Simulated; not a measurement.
# How long does r²SCAN take for Si3H4?

Si3H4 has 7 atoms, and is taken here with a charge of −1 and with spin multiplicity 2. A run at the r²SCAN-D4/def2-SVPD level (104 basis functions) finished in 4.8 s, on 2 threads of an Intel Xeon 6975P-C (Granite Rapids).

Neighbour distances: Si–Si 2.22 to 2.23 Å, Si–H 1.50 to 1.51 Å. No bond of normal length joins Si3H2, H and H, which come within 1.98 Å. Single points, computed with an electronic-structure code. Settings: unrestricted. Hardware for each run: 2 threads of an Intel Xeon 6975P-C (Granite Rapids).

| Method | Basis | Energy (hartree) | Wall time | Notes |
| --- | --- | --- | --- | --- |
| r²SCAN-D4 | def2-SVPD (104 functions) | −870.39803 | 4.8 s | no search from other starts |
| HF | STO-3G (31 functions) | −858.68313 | 0.67 s |  |

No cost ratio is given, since the runs differ in settings.

The r²SCAN-D4/def2-SVPD run was launched with `dft run input.yaml --threads 2 --pin off --max-ram 4350MiB --events-out events.jsonl --progress --plain --runs-dir runs`.

Times are wall-clock times, each measured once on a shared host, where other jobs can slow it. The times of the program are those of a development build of December 2026. Unless noted, its times include a search for a lower state from other starts. The results hold for the settings shown, and need not be converged.
